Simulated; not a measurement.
# The cost of calculations on GeSi3H9Br

GeSi3H9Br (SMILES [SiH3][SiH](Br)[SiH2][GeH3]) has 14 atoms, and is taken here as neutral and with spin multiplicity 1. A run at the CCSD(T)/def2-SVP level (163 basis functions) finished in 2.2 min, on 2 threads of an Intel Xeon at 2.5 GHz (Skylake/Cascade Lake).

Neighbour distances include: Si–Br 2.26 Å, Ge–Si 2.38 Å, Si–Si 2.35 Å, Ge–H 1.53 to 1.54 Å. Single points, run with an electronic-structure code. Hardware for each run: 2 threads of an Intel Xeon at 2.5 GHz (Skylake/Cascade Lake).
- MP2 (def2-TZVPP, 348 functions; 33 frozen orbitals): 61 s; energy −5520.81306 hartree, correlation energy −0.91551 hartree
- CCSD(T) (def2-SVP, 163 functions; 33 frozen orbitals): 2.2 min; energy −5519.86877 hartree, correlation energy −0.85965 hartree

No cost ratio is given, since the runs differ in settings.

Another geometry was used too. Neighbour distances include: Si–Br 2.27 Å, Ge–Si 2.33 Å, Si–Si 2.33 Å, Ge–H 1.50 Å. Single point, run with an electronic-structure code. Settings: def2-SVP (163 functions); no search from other starts. r²SCAN-D4 took 8.7 s on 2 threads of an Intel Xeon at 2.5 GHz (Skylake/Cascade Lake). Result: energy −5524.14267 hartree, HOMO–LUMO gap 5.02 eV.

The CCSD(T)/def2-SVP run was launched with `dft run input.yaml --threads 2 --pin off --max-ram 5220MiB --events-out events.jsonl --progress --plain --runs-dir runs`.

Times are wall-clock times, each measured once on a host shared with other jobs, which makes it rough. The program was a development build of December 2026, and later builds may differ in speed. Unless noted, its times include a search for a lower state from other starts. Results belong to these settings; their convergence is not shown here.
